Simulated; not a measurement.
# How long does r²SCAN take for BSiPF3?

BSiPF3 (SMILES F[B][P][Si](F)F) has 6 atoms, and is taken here as neutral and with spin multiplicity 2. A run at the r²SCAN-D4/def2-SVP level (92 basis functions) needed 3.6 s, on 2 threads of an Arm Neoverse V2. Every run below took under ten seconds.

Neighbour distances: Si–P 2.26 Å, Si–F 1.62 Å, B–P 1.71 Å, B–F 1.29 Å. Single points, run with an electronic-structure code. Settings: unrestricted. Each one ran with 2 threads of an Arm Neoverse V2.
- r²SCAN-D4 (def2-SVP, 92 functions; no search from other starts): 3.6 s; energy −954.68677 hartree
- HF (STO-3G, 38 functions): 0.44 s; energy −941.01078 hartree

No cost ratio is given, since the runs differ in settings.

The r²SCAN-D4/def2-SVP run was launched with `dft run input.yaml --threads 2 --pin off --max-ram 4350MiB --events-out events.jsonl --progress --plain --runs-dir runs`.

Each time is the wall time of a single run on a host shared with other jobs, which makes it rough. The times of the program are those of a development build of December 2026. Unless noted, its times include a search for a lower state from other starts. Results belong to these settings; their convergence is not shown here.
